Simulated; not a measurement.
# How long does r²SCAN take for Sn2GeO3?

The system is a crystal of composition Sn2GeO3. A run at the r²SCAN level (12 atoms, 6×4×6 k mesh) took 9.4 min, on 1 thread of an Arm Neoverse V2. Every run below took under ten minutes.

Cell: 12 atoms, space group P2_1/m, edges of 4.248, 10.252 and 5.063 Å, angles of 90°, 90.9° and 90°, 18.37 Å³ per atom. Single points with forces, stress, bands on a path, DOS and populations, run with an electronic-structure code. Settings: a 6×4×6 k mesh; no spin polarisation. Each run used 1 thread of an Arm Neoverse V2.
- LDA (plane waves to 420 eV with PAW; also fields on a grid): 5.4 min; gap 0.93 eV, pressure −6.3 GPa, largest force 0.632 eV/Å
- PBE (plane waves to 420 eV with PAW): 5.0 min; gap 0.95 eV, pressure 0.0 GPa, largest force 0.005 eV/Å
- r²SCAN (plane waves to 500 eV with PAW; also fields on a grid): 9.4 min; gap 1.20 eV, pressure −3.9 GPa, largest force 0.572 eV/Å

No ratio to PBE is drawn for r²SCAN, since the runs differ in settings.

The r²SCAN run was launched with `dft run input.yaml --threads 1 --pin off --max-ram 2560MiB --backend cpu --events-out ev --progress --plain --runs-dir out`.

Each time is the wall time of a single run on a host shared with other jobs, which makes it rough. The times of the program are those of a development build of December 2026. Gaps are read on the k mesh, which can miss the band edges. The results hold for the settings shown, and need not be converged.
